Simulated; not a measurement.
# The cost of calculations on C7H14

C7H14 (SMILES C=C(C)C(C)(C)C) has 21 atoms, and is taken here as neutral and with spin multiplicity 1. A run at the CCSD(T)/def2-TZVPP level (413 basis functions) finished in 24 s, on one NVIDIA H100 GPU and 2 threads of an AMD EPYC 7R13 (Zen 3). Every run below took under a minute.

Neighbour distances: C–C 1.33 to 1.53 Å, C–H 1.08 to 1.09 Å. Single points, run with an electronic-structure code. Hardware for each run: one NVIDIA H100 GPU and 2 threads of an AMD EPYC 7R13 (Zen 3).

| Method | Basis | Energy (hartree) | Correlation energy (hartree) | HOMO–LUMO gap (eV) | Dipole (D) | Wall time | Notes |
| --- | --- | --- | --- | --- | --- | --- | --- |
| BLYP-D4 | def2-TZVPP (413 functions) | −275.13045 | – | 5.46 | – | 3.0 s |  |
| revPBE-D4 | def2-TZVPP (413 functions) | −275.22715 | – | 5.51 | – | 2.9 s |  |
| B97M-V | def2-TZVPP (413 functions) | −275.27646 | – | 6.00 | – | 4.4 s |  |
| r²SCAN-D4 | def2-TZVPP (413 functions) | −275.09075 | – | 5.93 | 0.56 | 3.2 s | also forces |
| CAM-B3LYP-D4 | def2-TZVPP (413 functions) | −275.11124 | – | 10.09 | – | 2.9 s |  |
| HSE06-D4 | def2-TZVPP (413 functions) | −274.91241 | – | 6.84 | – | 3.7 s |  |
| PBE0-D4 | def2-TZVPP (413 functions) | −274.93143 | – | 7.63 | – | 4.5 s |  |
| PBE-QIDH | def2-TZVPP (413 functions) | −274.88339 | – | – | – | 5.5 s | 7 frozen orbitals |
| MP2 | def2-QZVPP (819 functions) | −274.61608 | −1.29353 | – | – | 15 s | 7 frozen orbitals |
| RPA@PBE | def2-TZVPP (413 functions) | −275.28669 | −2.04185 | – | – | 5.0 s | 7 frozen orbitals |
| CCSD(T) | def2-TZVPP (413 functions) | −274.65277 | −1.34288 | – | – | 24 s | 7 frozen orbitals |

No ratio to BLYP-D4/def2-TZVPP is drawn for the higher levels, because of different settings or a GPU on a shared host.

The CCSD(T)/def2-TZVPP run was launched with `dft run in.yaml --threads 2 --pin off --events-out ev --progress --plain --max-ram 32768MiB --backend cuda --devices 0, --max-vram 18GiB`.

Times are wall-clock times, each measured once on a host shared with other jobs, which makes it rough. Other jobs may have used the GPU too. The times of the program are those of a development build of December 2026. Unless noted, its times include a search for a lower state from other starts. The results hold for the settings shown, and need not be converged.
